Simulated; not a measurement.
# The cost of calculations on C4H7NSeSi

C4H7NSeSi (SMILES C#CC1CN[SiH2][Se]1) has 14 atoms, and is taken here as neutral and with spin multiplicity 1. A run at the r²SCAN-D4/def2-SVP level (155 basis functions) needed 2.9 s, on 4 threads of an Arm Neoverse V1. Every run below took under ten seconds.

Neighbour distances include: Si–Se 2.28 Å, C–Se 2.02 Å, Si–N 1.72 Å, C–N 1.45 Å. Single points, run with an electronic-structure code. Each run used 4 threads of an Arm Neoverse V1.

| Method | Basis | Energy (hartree) | Wall time | Notes |
| --- | --- | --- | --- | --- |
| r²SCAN-D4 | def2-SVP (155 functions) | −2901.70303 | 2.9 s | no search from other starts |
| HF | STO-3G (59 functions) | −2866.56852 | 0.35 s |  |

No cost ratio is given, since the runs differ in settings.

The r²SCAN-D4/def2-SVP run was launched with `dft run input.yaml --threads 4 --pin off --max-ram 7830MiB --events-out events.jsonl --progress --plain --runs-dir runs`.

Times are wall-clock times, each measured once on a host shared with other jobs, which makes it rough. The program was a development build of December 2026, and later builds may differ in speed. Unless noted, its times include a search for a lower state from other starts. The results hold for the settings shown, and need not be converged.
